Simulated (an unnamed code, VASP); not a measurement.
# Rb3NbTe4 at 2 levels of theory: results, times and hardware

The system is a crystal of composition Rb3NbTe4. A relaxation of cell and atoms at the r²SCAN+rVV10 level (8 atoms, 6×6×4 k mesh) finished in 1.9 min in the unnamed code, on 4 threads of an Intel Xeon 6975P-C (Granite Rapids).

Starting cell: 8 atoms, space group C2/m, edges of 8.918, 8.918 and 8.783 Å, angles of 107.5°, 107.5° and 25.4°, 35.61 Å³ per atom. Relaxation of cell and atoms, computed with the unnamed code. Further output: fields on a grid. Settings: plane waves to 500 eV with PAW; a 6×6×4 k mesh; no spin polarisation. r²SCAN+rVV10 took 1.9 min on 4 threads of an Intel Xeon 6975P-C (Granite Rapids). Result: relaxed volume 36.58 Å³/atom, gap 0.66 eV.

The cell is the same as at the start above. Single point with forces and stress, run with VASP 6.6.1. Settings: plane waves to 500 eV with PAW (Nb_sv, Rb_sv, Te); a 4×4×4 k mesh; no spin polarisation. PBEsol result: gap 0.72 eV, pressure 0.0 GPa, largest force 0.005 eV/Å.

The r²SCAN+rVV10 run was launched with `dft run input.yaml --threads 4 --pin off --max-ram 4608MiB --backend cpu --events-out ev --progress --plain --runs-dir out`.

Each time is the wall time of a single run on a host shared with other jobs, which makes it rough. The unnamed code was a development build of December 2026, and later builds may differ in speed. Gaps are read on the k mesh, which can miss the band edges. Results belong to these settings; their convergence is not shown here.
